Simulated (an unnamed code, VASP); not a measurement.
# AlSi11O23 at 5 levels of theory: results, times and hardware

The system is a supercell of composition AlSi11O23. A run at the HSE06 level (35 atoms, 1×1×1 shifted k mesh) needed 39 s in the unnamed code, on 8 threads of an AMD EPYC 7R43 (Zen 3), building on an earlier run.

Cell: 35 atoms, edges of 7.454, 7.454 and 10.042 Å, angles of 70.3°, 70.3° and 71.4°, 13.75 Å³ per atom. Single points with forces, run with the unnamed code. Settings: a 1×1×1 shifted k mesh; spin-polarised; total moment held. Each run used 8 threads of an AMD EPYC 7R43 (Zen 3).
- LDA (plane waves to 420 eV with PAW (an earlier set)): 3.9 s; gap 1.12 eV, largest force 0.388 eV/Å, net moment 1.00 μB
- PBE (plane waves to 550 eV with PAW (an earlier set)): 5.5 s; gap 1.62 eV, largest force 0.013 eV/Å, net moment 1.00 μB
- r²SCAN (plane waves to 500 eV with PAW (an earlier set)): 9.3 s; gap 2.39 eV, largest force 0.431 eV/Å, net moment 1.00 μB
- HSE06 (plane waves to 420 eV with PAW (an earlier set); started from an earlier run; also populations, field gradients and analysis of states): 39 s; gap 2.98 eV, largest force 0.572 eV/Å, net moment 1.00 μB

No ratio to PBE is drawn for r²SCAN or HSE06, since the runs differ in settings. The gap is 1.86 eV wider with HSE06 than with LDA.

Cell: 35 atoms, edges of 7.454, 7.454 and 10.042 Å, angles of 70.3°, 70.3° and 71.4°, 13.75 Å³ per atom. Its atoms' positions may differ from those above. Single points with forces, stress and populations, computed with VASP 6.6.1. Settings: plane waves to 520 eV with PAW (Al, O, Si); a 1×1×1 k mesh; spin-polarised; total moment held.
- PBE (also fields on a grid): pressure 0.4 GPa, largest force 0.055 eV/Å, net moment 1.00 μB
- PBE0 (PRECFOCK = Fast): pressure −5.0 GPa, largest force 0.507 eV/Å, net moment 1.00 μB

The HSE06 run was launched with `dft run input.yaml --threads 8 --pin off --max-ram 19783MiB --backend cpu --events-out ev --progress --plain --runs-dir out`.

Each time is the wall time of a single run on a shared host, where other jobs can slow it. The times of the unnamed code are those of a development build of December 2026. With spin, its times can include a search for a lower state. Gaps lie between the cell's highest filled and lowest empty level on the k mesh. The 1×1×1 mesh is coarse, and a denser one would cost more. Results belong to these settings; their convergence is not shown here.
